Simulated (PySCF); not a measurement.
# C3HClO3 at 3 levels of theory: results, times and hardware

C3HClO3 (SMILES O=c1occ(Cl)o1) has 8 atoms, and is taken here as neutral and with spin multiplicity 1. An NMR calculation at the PBE0/pcSseg-1 level (131 basis functions) took 7.8 s in PySCF, on 1 thread of an Arm Neoverse V2. Every run below took under a minute.

Neighbour distances: C–Cl 1.68 Å, C–O 1.18 to 1.37 Å, C–C 1.34 Å, C–H 1.07 Å. NMR calculations, run with PySCF 2.14.0 (with in-house routines). Settings: pcSseg-1 (131 functions); density fitting. Each one ran with 1 thread of an Arm Neoverse V2.
- revPBE (also field gradients and a triplet excitation): 13 s; mean C shielding 43.1 ppm, mean H shielding 24.93 ppm, HOMO–LUMO gap 4.84 eV
- PBE0 (also field gradients): 7.8 s; mean C shielding 42.8 ppm, mean H shielding 24.74 ppm, HOMO–LUMO gap 7.00 eV
- ωB97X: 9.0 s; mean C shielding 44.0 ppm, mean H shielding 24.81 ppm, HOMO–LUMO gap 11.53 eV

No ratio to revPBE is drawn for PBE0 or ωB97X, since the runs differ in settings.

Each time is the wall time of a single run on a shared host, where other jobs can slow it. Results belong to these settings; their convergence is not shown here.
